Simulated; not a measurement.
# Ba3Y2Cu2Se2O5: results and run times by method

The system is a crystal of composition Ba3Y2Cu2Se2O5. A relaxation of cell and atoms at the r²SCAN level (14 atoms, 10×10×10 k mesh) needed 16 min, on 4 threads of an AMD EPYC (Zen 3).

Starting cell: 14 atoms, space group I4/mmm, edges of 14.227 Å, angles of 162.2°, 162.2° and 25.3°, 19.25 Å³ per atom. Relaxations of cell and atoms, run with an electronic-structure code. Settings: a 10×10×10 k mesh; no spin polarisation. Each one ran with 4 threads of an AMD EPYC (Zen 3).
- PBE-D3(BJ) (plane waves to 420 eV with PAW): 13 min; relaxed volume 18.60 Å³/atom, gap 1.34 eV
- PBEsol (plane waves to 420 eV with PAW): 13 min; relaxed volume 18.33 Å³/atom, gap 1.26 eV
- r²SCAN (plane waves to 500 eV with PAW): 16 min; relaxed volume 18.92 Å³/atom, gap 1.68 eV

No ratio to PBE-D3(BJ) is drawn for r²SCAN, since the runs differ in settings.

The r²SCAN run was launched with `dft run input.yaml --threads 4 --pin off --max-ram 10240MiB --backend cpu --events-out ev --progress --plain --runs-dir out`.

Times are wall-clock times, each measured once on a host shared with other jobs, which makes it rough. The times of the program are those of a development build of December 2026. Gaps are read on the k mesh, which can miss the band edges. The results hold for the settings shown, and need not be converged.
